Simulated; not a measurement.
# How long does CCSD(T) take for C2H4Si2?

C2H4Si2 has 8 atoms, and is taken here as neutral and with spin multiplicity 1. A run at the CCSD(T)/def2-TZVPP level (202 basis functions) needed 2.7 min, on 2 threads of an Arm Neoverse N1.

Neighbour distances: Si–Si 2.28 Å, Si–C 1.72 to 1.90 Å, Si–H 1.49 Å, C–H 1.08 Å. Single points, run with an electronic-structure code. Settings: def2-TZVPP (202 functions). Hardware for each run: 2 threads of an Arm Neoverse N1.
- PBE-D4: 6.0 s; energy −657.09596 hartree
- r²SCAN-D4: 11 s; energy −657.38938 hartree
- B3LYP-D4: 9.5 s; energy −657.53554 hartree
- PBE0-D4: 10 s; energy −657.14829 hartree, HOMO–LUMO gap 1.99 eV
- ωB97M-V: 53 s; energy −657.40452 hartree
- CCSD(T) (12 frozen orbitals): 2.7 min; energy −656.41282 hartree, correlation energy −0.63473 hartree

On like hardware and at like settings, r²SCAN-D4 took about 1.8 times as long as PBE-D4, ωB97M-V about 8.7 times and CCSD(T) about 27 times.

The CCSD(T) run was launched with `dft run in.yaml --threads 2 --pin off --events-out ev --progress --plain --max-ram 4352MiB`.

Each time is the wall time of a single run on a shared host, where other jobs can slow it. The program was a development build of December 2026, and later builds may differ in speed. Unless noted, its times include a search for a lower state from other starts. Results belong to these settings; their convergence is not shown here.
